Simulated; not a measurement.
The cost of calculations on BSiNH8O

BSiNH8O has 12 atoms, and is taken here as neutral and with spin multiplicity 1. A geometry optimisation at the PBE0-D4/6-31G* level (80 basis functions) needed 3.0 min, on 1 thread of an Arm Neoverse V1. Every run below took under five minutes.

Neighbour distances at the start include: Si–N 1.75 Å, B–N 1.48 Å, Si–H 1.49 Å, O–H 0.97 to 0.99 Å. No bond of normal length joins BSiNH6 and H2O, which come within 2.26 Å. Geometry optimisation, run with an electronic-structure code. Settings: 6-31G* (80 functions). PBE0-D4 took 3.0 min on 1 thread of an Arm Neoverse V1. Result: energy −448.82656 hartree, dipole 2.60 D.

Neighbour distances at the start include: Si–N 1.76 Å, B–N 1.49 Å, Si–H 1.49 to 1.50 Å, O–H 0.97 to 0.99 Å. No bond of normal length joins BSiNH6 and H2O, which come within 2.26 Å. Geometry optimisation, computed with an electronic-structure code. Settings: def2-SVP (100 functions). r²SCAN took 23 s on 4 threads of an Arm Neoverse V2. Result: energy −448.83232 hartree, dipole 2.14 D.

The PBE0-D4/6-31G* run was launched with:
    dft run input.yaml --threads 1 --pin off --max-ram 2048MiB --backend cpu --events-out ev --progress --plain --runs-dir out

Times are wall-clock times, each measured once on a host shared with other jobs, which makes it rough. The times of the program are those of a development build of December 2026. Unless noted, its times include a search for a lower state from other starts. The results hold for the settings shown, and need not be converged.
